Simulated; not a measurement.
# C3H12AsGa at 9 levels of theory: results, times and hardware

C3H12AsGa has 17 atoms, and is taken here as neutral and with spin multiplicity 1. A run at the CCSD(T)/def2-SVP level (166 basis functions) took 9.5 s, on one NVIDIA H100 GPU and 2 threads of an AMD EPYC 7R13 (Zen 3), building on an earlier run. Every run below took under a minute.

Neighbour distances: Ga–As 2.53 Å, C–As 1.95 Å, Ga–H 1.58 Å, C–H 1.10 Å. Single points, computed with an electronic-structure code. Settings: no search from other starts; started from an earlier run.

| Method | Basis | Energy (hartree) | Correlation energy (hartree) | HOMO–LUMO gap (eV) | Dipole (D) | Wall time | Hardware | Notes |
| --- | --- | --- | --- | --- | --- | --- | --- | --- |
| PBE-D4 | def2-TZVP (261 functions) | −4281.50710 | – | 5.99 | – | 4.4 s | 2 threads, AMD EPYC 7R13 (Zen 3) |  |
| revPBE-D4 | def2-TZVP (261 functions) | −4281.99083 | – | 6.06 | – | 4.5 s | 2 threads, AMD EPYC 7R13 (Zen 3) |  |
| r²SCAN-D4 | def2-TZVP (261 functions) | −4282.21562 | – | 6.64 | 5.52 | 11 s | 2 threads, AMD EPYC 7R13 (Zen 3) | also forces |
| PBE0-D4 | def2-TZVP (261 functions) | −4281.64207 | – | 7.95 | – | 9.0 s | 2 threads, AMD EPYC 7R13 (Zen 3) |  |
| ωB97X-V | def2-TZVP (261 functions) | −4281.89639 | – | 12.02 | – | 19 s | 2 threads, AMD EPYC 7R13 (Zen 3) |  |
| B2PLYP | def2-TZVP (261 functions) | −4281.43327 | – | – | – | 14 s | 2 threads, AMD EPYC 7R13 (Zen 3) | 21 frozen orbitals |
| MP2 | def2-TZVP (261 functions) | −4279.11241 | −1.04090 | – | – | 9.5 s | 2 threads, AMD EPYC 7R13 (Zen 3) | 21 frozen orbitals |
| RPA@PBE | def2-TZVP (261 functions) | −4279.70500 | −1.71690 | – | – | 13 s | 2 threads, AMD EPYC 7R13 (Zen 3) | 21 frozen orbitals |
| CCSD(T) | def2-SVP (166 functions) | −4278.41428 | −1.00233 | – | – | 9.5 s | 1 × NVIDIA H100 + 2 threads, AMD EPYC 7R13 (Zen 3) | 21 frozen orbitals |

No ratio to PBE-D4/def2-TZVP is drawn for the higher levels, because of different hardware or settings or a start from an earlier run.

The CCSD(T)/def2-SVP run was launched with `dft run in.yaml --threads 2 --pin off --events-out ev --progress --plain --max-ram 32768MiB --backend cuda --devices 0, --max-vram 18GiB`.

Each time is the wall time of a single run on a shared host, where other jobs can slow it. Other jobs may have used the GPU too. The program was a development build of December 2026, and later builds may differ in speed. Results belong to these settings; their convergence is not shown here.
